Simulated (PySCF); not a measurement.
# Timings for C9H18Ge: B97-2 and PBE0

C9H18Ge (SMILES C=CC[C](C)(C)[GeH]1[CH2]C[CH2]1) has 28 atoms, and is taken here as neutral and with spin multiplicity 1. An NMR calculation at the PBE0/pcSseg-1 level (284 basis functions) took 4.2 min in PySCF, on 1 thread of an AMD EPYC. Every run below took under five minutes.

Neighbour distances: Ge–C 1.98 to 1.99 Å, C–C 1.33 to 1.55 Å, Ge–H 1.55 Å, C–H 1.09 to 1.11 Å. NMR calculations, run with PySCF 2.14.0 (with in-house routines). Settings: pcSseg-1 (284 functions); density fitting. Each run used 1 thread of an AMD EPYC.
- B97-2: 3.5 min; mean C shielding 132.9 ppm, mean H shielding 28.99 ppm, HOMO–LUMO gap 7.21 eV
- PBE0 (also field gradients and fields on a grid): 4.2 min; mean C shielding 133.1 ppm, mean H shielding 28.87 ppm, HOMO–LUMO gap 7.50 eV

No ratio is drawn from the two times, since the runs differ in settings.

Each time is the wall time of a single run on a shared host, where other jobs can slow it. Results belong to these settings; their convergence is not shown here.
